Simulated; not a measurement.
# Timings for GaH4F: PBE, CCSD(T) and more

GaH4F has 6 atoms, and is taken here as neutral and with spin multiplicity 1. A run at the CCSD(T)/def2-TZVPP level (135 basis functions) took 14 s, on 2 threads of an Arm Neoverse V1. Every run below took under a minute.

Neighbour distances: Ga–F 2.02 Å, Ga–H 1.55 to 1.84 Å. The geometry comes from a search for a transition state. Single points, computed with an electronic-structure code. Each run used 2 threads of an Arm Neoverse V1.

| Method | Basis | Energy (hartree) | Correlation energy (hartree) | HOMO–LUMO gap (eV) | Wall time | Notes |
| --- | --- | --- | --- | --- | --- | --- |
| BLYP-D4 | def2-TZVPP (135 functions) | −2027.16741 | – | – | 1.1 s |  |
| PBE-D4 | def2-TZVPP (135 functions) | −2026.71574 | – | – | 1.1 s |  |
| B97M-V | def2-TZVPP (135 functions) | −2026.70418 | – | – | 4.5 s |  |
| r²SCAN-D4 | def2-TZVPP (135 functions) | −2027.05597 | – | – | 2.1 s |  |
| HF | STO-3G (27 functions) | −2001.11464 | – | – | 0.10 s |  |
| B3LYP-D4 | def2-TZVPP (135 functions) | −2027.16961 | – | – | 1.4 s |  |
| PBE0-D4 | def2-TZVPP (135 functions) | −2026.75420 | – | 7.98 | 1.4 s |  |
| ωB97M-V | def2-TZVPP (135 functions) | −2026.95795 | – | – | 5.0 s |  |
| B2PLYP | def2-TZVPP (135 functions) | −2026.68173 | – | – | 2.4 s | 10 frozen orbitals |
| MP2 | def2-QZVPP (266 functions) | −2025.85690 | −0.80912 | – | 7.5 s | 10 frozen orbitals |
| RPA@PBE | def2-TZVPP (135 functions) | −2025.80266 | −0.85097 | – | 2.0 s | 10 frozen orbitals |
| CCSD(T) | def2-TZVPP (135 functions) | −2025.56545 | −0.56346 | – | 14 s | 10 frozen orbitals |

At the same numerical settings on the same kind of machine, B2PLYP/def2-TZVPP took about 2.1 times as long as PBE-D4/def2-TZVPP, RPA@PBE/def2-TZVPP about 1.8 times and CCSD(T)/def2-TZVPP about 12 times. No ratio to PBE-D4/def2-TZVPP is drawn for MP2/def2-QZVPP, since the runs differ in settings.

The CCSD(T)/def2-TZVPP run was launched with `dft run in.yaml --threads 2 --pin off --events-out ev --progress --plain --max-ram 4352MiB`.

Times are wall-clock times, each measured once on a shared host, where other jobs can slow it. The program was a development build of December 2026, and later builds may differ in speed. Unless noted, its times include a search for a lower state from other starts. The results hold for the settings shown, and need not be converged.
